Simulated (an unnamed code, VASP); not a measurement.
# Ba3Zr6Pb3O18 at 3 levels of theory: results, times and hardware

The system is an interface cell of composition Ba3Zr6Pb3O18. A run at the HSE06 level (30 atoms, 4×4×1 k mesh) took 2.5 min in the unnamed code, on 6 threads of an AMD EPYC 7R43 (Zen 3).

Cell: 30 atoms, edges of 4.181, 4.181 and 24.925 Å, angles of 90°. Single points with fields on a grid, run with the unnamed code. Settings: no spin polarisation. Hardware for each run: 6 threads of an AMD EPYC 7R43 (Zen 3).

| Method | Basis | k mesh | Gap (eV) | Largest force (eV/Å) | Wall time | Notes |
| --- | --- | --- | --- | --- | --- | --- |
| r²SCAN | PAW (an earlier set), 500 eV | 6×6×1 | 2.50 | 0.122 | 37 s | also forces |
| HSE06 | PAW (an earlier set), 420 eV | 4×4×1 | 3.28 | – | 2.5 min |  |

No ratio is drawn from the two times, since the runs differ in settings.

The cell is the same as above. Single points with forces and stress, run with VASP 6.6.1. Settings: a 6×6×1 k mesh; no spin polarisation.

| Method | Basis | Gap (eV) | Largest force (eV/Å) | Hardware | Notes |
| --- | --- | --- | --- | --- | --- |
| PBEsol | PAW (Ba_sv, O, Pb_d, Zr_sv), 520 eV | 2.03 | 0.108 | 1 MPI rank, AMD EPYC (Zen 5) |  |
| r²SCAN | PAW (Ba_sv, O, Pb_d, Zr_sv), 580 eV | 2.46 | 0.227 | 1 MPI rank, Intel Xeon (Emerald Rapids) | also fields on a grid |

The HSE06 run was launched with `dft run input.yaml --threads 6 --pin off --max-ram 17408MiB --backend cpu --events-out ev --progress --plain --runs-dir out`.

Times are wall-clock times, each measured once on a host shared with other jobs, which makes it rough. The unnamed code was a development build of December 2026, and later builds may differ in speed. Gaps lie between the cell's highest filled and lowest empty level on the k mesh. Results belong to these settings; their convergence is not shown here.
